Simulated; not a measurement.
# CH4F4MoO2: results and run times by method

CH4F4MoO2 has 12 atoms, and is taken here with a charge of +1 and with spin multiplicity 2. A run at the CCSD(T)/def2-TZVPP level (329 basis functions) needed 2.7 min, on one NVIDIA H100 GPU and 4 threads of an AMD EPYC 7R13 (Zen 3). Every run below took under five minutes.

Neighbour distances include: Mo–F 1.84 to 1.86 Å, Mo–O 1.80 to 1.86 Å, C–O 1.40 Å, O–H 0.96 Å. Single points, run with an electronic-structure code. Settings: unrestricted; core potential. Hardware for each run: one NVIDIA H100 GPU and 4 threads of an AMD EPYC 7R13 (Zen 3).

| Method | Basis | Energy (hartree) | Correlation energy (hartree) | Wall time | Notes |
| --- | --- | --- | --- | --- | --- |
| PBE-D4 | def2-TZVPP (329 functions) | −658.09522 | – | 19 s |  |
| r²SCAN-D4 | def2-TZVPP (329 functions) | −658.41194 | – | 18 s |  |
| B3LYP-D4 | def2-TZVPP (329 functions) | −658.62428 | – | 20 s |  |
| PBE0-D4 | def2-TZVPP (329 functions) | −657.97983 | – | 9.0 s |  |
| ωB97M-V | def2-TZVPP (329 functions) | −658.30232 | – | 19 s |  |
| B2PLYP | def2-TZVPP (329 functions) | −658.15343 | – | 28 s | 7 frozen orbitals |
| MP2 | def2-QZVPP (600 functions) | −657.53423 | −2.34088 | 2.4 min | 7 frozen orbitals |
| CCSD(T) | def2-TZVPP (329 functions) | −657.44592 | −2.28741 | 2.7 min | 7 frozen orbitals |

No ratio to PBE-D4/def2-TZVPP is drawn for the higher levels, because of different settings or searches for a lower state. ⟨S²⟩ of the unrestricted determinant reaches 1.38, against 0.75 for a pure spin state. The T1 diagnostic reaches 0.056, so coupled cluster is less dependable here than usual.

The CCSD(T)/def2-TZVPP run was launched with `dft run in.yaml --threads 4 --pin off --events-out ev --progress --plain --max-ram 66560MiB --backend cuda --devices 0, --max-vram 37GiB`.

Times are wall-clock times, each measured once on a host shared with other jobs, which makes it rough. Other jobs may have used the GPU too. The program was a development build of December 2026, and later builds may differ in speed. Unless noted, its times include a search for a lower state from other starts. The results hold for the settings shown, and need not be converged.
